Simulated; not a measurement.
# The cost of calculations on SrEuSeS

The system is a crystal of composition SrEuSeS. A relaxation at fixed volume at the r²SCAN+rVV10+U level (4 atoms, 6×6×6 k mesh) took 1.7 min, on 4 threads of an Intel Xeon Platinum 8259CL (Cascade Lake), building on an earlier run. Every run below took under five minutes.

Starting cell: 4 atoms, space group R3m, edges of 7.504 Å, angles of 33.5°, 28.71 Å³ per atom. Relaxations at fixed volume, run with an electronic-structure code. Further output: populations. Settings: a 6×6×6 k mesh; spin-polarised; started from an earlier run. Each one ran with 4 threads of an Intel Xeon Platinum 8259CL (Cascade Lake).
- PBEsol+U (plane waves to 420 eV with PAW; U = 6 eV on Eu): 28 s; gap 1.27 eV, net moment 7.00 μB
- RPBE+U (plane waves to 420 eV with PAW; U = 6 eV on Eu): 28 s; gap 1.51 eV, net moment 7.00 μB
- r²SCAN+rVV10+U (plane waves to 500 eV with PAW; U = 4 eV on Eu): 1.7 min; gap 1.19 eV, net moment 7.00 μB

No ratio to PBEsol+U is drawn for r²SCAN+rVV10+U, since the runs differ in settings.

The r²SCAN+rVV10+U run was launched with `dft run input.yaml --threads 4 --pin off --max-ram 6144MiB --backend cpu --events-out ev --progress --plain --runs-dir out`.

Times are wall-clock times, each measured once on a shared host, where other jobs can slow it. The times of the program are those of a development build of December 2026. Gaps are read on the k mesh, which can miss the band edges. The results hold for the settings shown, and need not be converged.
